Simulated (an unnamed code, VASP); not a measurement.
# The cost of calculations on CuCl

The system is a crystal of composition CuCl. A run at the HSE06 level (4 atoms, 6×6×4 k mesh) took 57 s in the unnamed code, on 4 threads of an Arm Neoverse V1.

Cell: 4 atoms, space group P6_3/mmc, edges of 3.736, 3.736 and 5.475 Å, angles of 90°, 90° and 120°, 16.54 Å³ per atom. Single points with forces and stress, run with the unnamed code. Settings: no spin polarisation.

| Method | Basis | k mesh | Gap (eV) | Pressure (GPa) | Wall time | Hardware | Notes |
| --- | --- | --- | --- | --- | --- | --- | --- |
| PBE | PAW, 420 eV | 12×12×6 | 0.38 | 2.1 | 6.6 s | 2 threads, Arm Neoverse V1 | also bands on a path |
| r²SCAN | PAW, 500 eV | 6×6×4 | 0.90 | 0.0 | 2.8 s | 2 threads, Arm Neoverse V2 |  |
| HF | PAW, 420 eV | 6×6×4 | 11.61 | 14.5 | 1.9 min | 2 threads, Arm Neoverse V1 | also bands on a path |
| HSE06 | PAW, 420 eV | 6×6×4 | 2.29 | 2.2 | 57 s | 4 threads, Arm Neoverse V1 | also bands on a path |
| PBE0 | PAW, 420 eV | 6×6×4 | 3.00 | 2.1 | 1.7 min | 2 threads, Arm Neoverse V1 | also bands on a path |

On like hardware and at like settings, PBE0 took about as long as HF. No ratio to HF is drawn for HSE06, since the runs differ in hardware.

The cell is the same as above. Single points with forces and stress, computed with VASP 6.6.1. Settings: a 12×12×6 k mesh; no spin polarisation. Each run used 1 MPI rank on an Intel Xeon Platinum 8559C (Emerald Rapids).

| Method | Basis | Gap (eV) | Pressure (GPa) | Notes |
| --- | --- | --- | --- | --- |
| LDA | PAW (Cl, Cu), 600 eV | 0.29 | −6.2 | also fields on a grid |
| r²SCAN | PAW (Cl, Cu), 660 eV | 0.88 | 0.0 |  |

The starting cell is the same as above. Relaxation of cell and atoms, computed with the unnamed code. Settings: plane waves to 420 eV with PAW; a 6×6×4 k mesh; no spin polarisation. HSE06 took 2.8 min on 2 threads of an Arm Neoverse V1. Result: relaxed volume 17.16 Å³/atom, gap 2.20 eV.

Starting cell: 4 atoms, space group P6_3/mmc, edges of 3.811, 3.811 and 5.440 Å, angles of 90°, 90° and 120°, 17.11 Å³ per atom. Relaxations of cell and atoms, run with the unnamed code. Settings: a 12×12×4 k mesh; no spin polarisation. Each one ran with 2 threads of an Arm Neoverse V1.

| Method | Basis | Relaxed volume (Å³/atom) | Gap (eV) | Wall time | Notes |
| --- | --- | --- | --- | --- | --- |
| LDA | PAW, 420 eV | 15.15 | 0.57 | 17 s | also fields on a grid |
| r²SCAN | PAW, 500 eV | 16.54 | 0.90 | 39 s |  |

No ratio is drawn from the two times, since the runs differ in settings.

The HSE06 (single point) run was launched with `dft run input.yaml --threads 4 --pin off --max-ram 3686MiB --backend cpu --events-out ev --progress --plain --runs-dir out`.

Times are wall-clock times, each measured once on a host shared with other jobs, which makes it rough. The unnamed code was a development build of December 2026, and later builds may differ in speed. Gaps are read on the k mesh, which can miss the band edges. The results hold for the settings shown, and need not be converged.
